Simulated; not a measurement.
How long does r²SCAN take for SiP7?

The system is a crystal of composition SiP7. A run at the r²SCAN level (8 atoms, 6×6×6 k mesh) needed 21 s, on 1 thread of an Intel Xeon at 2.7 GHz. Every run below took under a minute.

Cell: 8 atoms, space group R3m, edges of 5.117 Å, angles of 85.2°, 16.58 Å³ per atom. Single points with forces and stress, computed with an electronic-structure code. Settings: a 6×6×6 k mesh; no spin polarisation. Each one ran with 1 thread of an Intel Xeon at 2.7 GHz.

Method  Basis        Gap (eV)  Pressure (GPa)  Largest force (eV/Å)  Wall time
PBE     PAW, 420 eV  none      0.0             0.009                 12 s
r²SCAN  PAW, 500 eV  none      −1.1            0.245                 21 s

No ratio is drawn from the two times, since the runs differ in settings.

The r²SCAN run was launched with:
    dft run input.yaml --threads 1 --pin off --max-ram 2560MiB --backend cpu --events-out ev --progress --plain --runs-dir out

Each time is the wall time of a single run on a shared host, where other jobs can slow it. The times of the program are those of a development build of December 2026. Results belong to these settings; their convergence is not shown here.
